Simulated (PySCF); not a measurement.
BH2OF: results and run times by method

The system is BH2OF in a periodic box. A run at the G₀W₀@PBE0 level (5 atoms, 1×1×1 k mesh) finished in 12 s in PySCF, on 2 threads of an Intel Xeon at 2.7 GHz, building on an earlier run. Every run below took under a minute.

Cell: 5 atoms, edges of 12.000, 10.000 and 12.000 Å, angles of 90°. Single points, computed with PySCF 2.14.0. Settings: Gaussian basis cc-pvdz (all-electron); a 1×1×1 k mesh; no spin polarisation; integrals read from an earlier run. Hardware for each run: 2 threads of an Intel Xeon at 2.7 GHz.

Method     Gap (eV)  Correlation energy (eV/atom)  Wall time  Notes
RPA@PBE    –         −3.775                        15 s       3 frozen bands; time includes a second solve with a finite-size correction
G₀W₀@PBE0  15.87     –                             12 s       3 frozen bands

No ratio is drawn from the two times, because of a start from an earlier run. The 15.87 eV of G₀W₀@PBE0 is a quasiparticle gap; its starting point has 10.76 eV.

The G₀W₀@PBE0 run was launched with:
    OMP_NUM_THREADS=2 python -u run.py > log

Times are wall-clock times, each measured once on a shared host, where other jobs can slow it. Gaps lie between the cell's highest filled and lowest empty level on the k mesh. The results hold for the settings shown, and need not be converged.
